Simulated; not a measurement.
# What PBE and r²SCAN cost for CoInN3Te

The system is a crystal of composition CoInN3Te. A run at the r²SCAN level (12 atoms, 6×6×6 k mesh) took 2.1 min, on 1 thread of an AMD EPYC 9R45 (Zen 5). Every run below took under five minutes.

Cell: 12 atoms, space group P6_3, edges of 5.576, 5.576 and 5.869 Å, angles of 90°, 90° and 120°, 13.17 Å³ per atom. Single points with forces, stress and populations, run with an electronic-structure code. Settings: spin-polarised.
- PBE (plane waves to 420 eV with PAW; 6×6×4 mesh): 14 s on 4 threads of an AMD EPYC 9R45 (Zen 5); no gap, pressure 0.2 GPa, largest force 0.016 eV/Å, net moment 3.04 μB
- r²SCAN (plane waves to 500 eV with PAW; 6×6×6 mesh): 2.1 min on 1 thread of an AMD EPYC 9R45 (Zen 5); no gap, pressure −3.8 GPa, largest force 0.471 eV/Å, net moment 3.18 μB

No cost ratio is given, since the runs differ in hardware and settings.

The r²SCAN run was launched with `dft run input.yaml --threads 1 --pin off --max-ram 2560MiB --backend cpu --events-out ev --progress --plain --runs-dir out`.

Times are wall-clock times, each measured once on a shared host, where other jobs can slow it. The program was a development build of December 2026, and later builds may differ in speed. With spin, its times can include a search for a lower state. Some runs may not have reached the lowest state. Results belong to these settings; their convergence is not shown here.
